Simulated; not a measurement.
# The cost of calculations on C3H8AlIn

C3H8AlIn has 13 atoms, and is taken here as neutral and with spin multiplicity 1. A run at the r²SCAN-D4/def2-SVP level (126 basis functions) took 3.9 s, on 2 threads of an Arm Neoverse V1.

Neighbour distances include: In–C 2.66 Å, Al–C 2.10 Å, C–C 1.36 to 1.45 Å, Al–H 1.56 to 1.74 Å. Single points, computed with an electronic-structure code. Each run used 2 threads of an Arm Neoverse V1.

| Method | Basis | Energy (hartree) | Wall time | Notes |
| --- | --- | --- | --- | --- |
| r²SCAN-D4 | def2-SVP (126 functions) | −551.45578 | 3.9 s | no search from other starts; core potential |
| HF | STO-3G (59 functions) | −6038.61738 | 0.68 s |  |

No ratio is drawn from the two times, since the runs differ in settings.

The r²SCAN-D4/def2-SVP run was launched with `dft run input.yaml --threads 2 --pin off --max-ram 4350MiB --events-out events.jsonl --progress --plain --runs-dir runs`.

Each time is the wall time of a single run on a host shared with other jobs, which makes it rough. The program was a development build of December 2026, and later builds may differ in speed. Unless noted, its times include a search for a lower state from other starts. The results hold for the settings shown, and need not be converged.
